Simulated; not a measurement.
# CH7BFNSi: results and run times by method

CH7BFNSi (SMILES CNB(F)[SiH3]) has 12 atoms, and is taken here as neutral and with spin multiplicity 1. A run at the CCSD(T)/def2-TZVPP level (264 basis functions) took 2.9 min, on 4 threads of an Arm Neoverse V2. Every run below took under five minutes.

Neighbour distances include: B–Si 2.03 Å, B–F 1.35 Å, C–N 1.44 Å, B–N 1.39 Å. Single points, computed with an electronic-structure code. Each one ran with 4 threads of an Arm Neoverse V2.

| Method | Basis | Energy (hartree) | Correlation energy (hartree) | HOMO–LUMO gap (eV) | Dipole (D) | Wall time | Notes |
| --- | --- | --- | --- | --- | --- | --- | --- |
| PBE-D4 | def2-TZVPP (264 functions) | −511.03163 | – | 5.51 | 2.78 | 2.4 s | also forces |
| r²SCAN-D4 | def2-TZVPP (264 functions) | −511.29968 | – | 6.00 | 2.77 | 4.2 s | also forces |
| PBE0-D4 | def2-TZVPP (264 functions) | −511.07886 | – | 7.75 | – | 2.7 s |  |
| ωB97M-V | def2-TZVPP (264 functions) | −511.32957 | – | 11.96 | 2.74 | 11 s | also forces |
| ωB97X-V | def2-TZVPP (264 functions) | −511.32799 | – | 12.28 | – | 7.5 s |  |
| B2PLYP | def2-TZVPP (264 functions) | −511.15791 | – | – | – | 4.9 s | 9 frozen orbitals |
| MP2 | def2-QZVPP (508 functions) | −510.58486 | −0.92573 | – | – | 23 s | 9 frozen orbitals |
| CCSD(T) | def2-TZVPP (264 functions) | −510.58011 | −0.94006 | – | – | 2.9 min | 9 frozen orbitals |

At the same numerical settings on the same kind of machine, r²SCAN-D4/def2-TZVPP took about 1.7 times as long as PBE-D4/def2-TZVPP, and ωB97M-V/def2-TZVPP about 4.4 times. No ratio to PBE-D4/def2-TZVPP is drawn for the other higher levels, since the runs differ in settings.

The CCSD(T)/def2-TZVPP run was launched with `dft run in.yaml --threads 4 --pin off --events-out ev --progress --plain --max-ram 10444MiB`.

Each time is the wall time of a single run on a shared host, where other jobs can slow it. The program was a development build of December 2026, and later builds may differ in speed. Unless noted, its times include a search for a lower state from other starts. The results hold for the settings shown, and need not be converged.
